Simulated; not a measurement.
# CH3IZn at 3 levels of theory: results, times and hardware

CH3IZn has 6 atoms, and is taken here with a charge of +1 and with spin multiplicity 2. A run at the PBE0-D4/def2-TZVP level (147 basis functions) finished in 8.0 s, on 4 threads of an Intel Xeon Platinum 8581C (Emerald Rapids), building on an earlier run. Every run below took under ten seconds.

Neighbour distances: Zn–I 2.44 Å, Zn–C 1.93 Å, C–H 1.09 Å. Single points, run with an electronic-structure code. Settings: def2-TZVP (147 functions); unrestricted; no search from other starts; core potential; started from an earlier run. Each run used 4 threads of an Intel Xeon Platinum 8581C (Emerald Rapids).

| Method | Energy (hartree) | Wall time |
| --- | --- | --- |
| PBE-D4 | −2116.40339 | 6.5 s |
| r²SCAN-D4 | −2116.81174 | 9.5 s |
| PBE0-D4 | −2116.44896 | 8.0 s |

No ratio to PBE-D4 is drawn for r²SCAN-D4 or PBE0-D4, because of a start from an earlier run.

The PBE0-D4 run was launched with `dft run in.yaml --threads 4 --pin off --events-out ev --progress --plain --max-ram 3916MiB`.

Times are wall-clock times, each measured once on a shared host, where other jobs can slow it. The program was a development build of December 2026, and later builds may differ in speed. Results belong to these settings; their convergence is not shown here.
